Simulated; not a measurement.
# The cost of calculations on C2H4FN

C2H4FN (SMILES CC(=N)F) has 8 atoms, and is taken here as neutral and with spin multiplicity 3, which need not be its ground state. A run at the PBE-QIDH/def2-SVPD level (115 basis functions) took 15 s, on 2 threads of an Arm Neoverse V1.

Neighbour distances include: C–F 1.34 Å, C–N 1.25 Å, C–C 1.49 Å, N–H 1.02 Å. Single points, run with an electronic-structure code. Each run used 2 threads of an Arm Neoverse V1.

| Method | Basis | Energy (hartree) | Dipole (D) | Wall time | Notes |
| --- | --- | --- | --- | --- | --- |
| PBE-D3(BJ)-ATM | cc-pVTZ (176 functions) | −232.82453 | – | 40 s | restricted open-shell |
| CAM-B3LYP | def2-mTZVPP (106 functions) | −233.00147 | 2.87 | 9.0 s | unrestricted; also forces |
| PBE-QIDH | def2-SVPD (115 functions) | −232.50343 | – | 15 s | 4 frozen orbitals; unrestricted; density fitting |

No ratio to PBE-D3(BJ)-ATM/cc-pVTZ is drawn for CAM-B3LYP/def2-mTZVPP or PBE-QIDH/def2-SVPD, since the runs differ in settings.

The PBE-QIDH/def2-SVPD run was launched with `dft run in.yaml --threads 2 --pin off --events-out ev --progress --plain --max-ram 4352MiB`.

Times are wall-clock times, each measured once on a shared host, where other jobs can slow it. The times of the program are those of a development build of December 2026. Unless noted, its times include a search for a lower state from other starts. The results hold for the settings shown, and need not be converged.
